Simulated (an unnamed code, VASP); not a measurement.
# BaTl2I4: PBEsol and r²SCAN

The system is a periodic cell of composition BaTl2I4. A relaxation of cell and atoms at the r²SCAN+rVV10 level (7 atoms, 6×4×4 k mesh) needed 5.3 min in the unnamed code, on 4 threads of an Arm Neoverse V1.

Starting cell: 7 atoms, edges of 4.944, 7.963 and 8.640 Å, angles of 108.1°, 89.9° and 90.2°, 46.18 Å³ per atom. Relaxation of cell and atoms, computed with the unnamed code. Further output: fields on a grid. Settings: plane waves to 500 eV with PAW; a 6×4×4 k mesh; no spin polarisation. r²SCAN+rVV10 took 5.3 min on 4 threads of an Arm Neoverse V1. Result: relaxed volume 46.65 Å³/atom, gap 2.84 eV.

The cell is the same as at the start above. Single point with forces, stress and fields on a grid, computed with VASP 6.6.1. Settings: plane waves to 500 eV with PAW (Ba_sv, I, Tl_d); a 4×4×4 k mesh; no spin polarisation; PBEsol. Result: gap 2.43 eV, pressure 0.1 GPa, largest force 0.053 eV/Å.

The r²SCAN+rVV10 run was launched with `dft run input.yaml --threads 4 --pin off --max-ram 4608MiB --backend cpu --events-out ev --progress --plain --runs-dir out`.

Times are wall-clock times, each measured once on a shared host, where other jobs can slow it. The times of the unnamed code are those of a development build of December 2026. Gaps are read on the k mesh, which can miss the band edges. The results hold for the settings shown, and need not be converged.
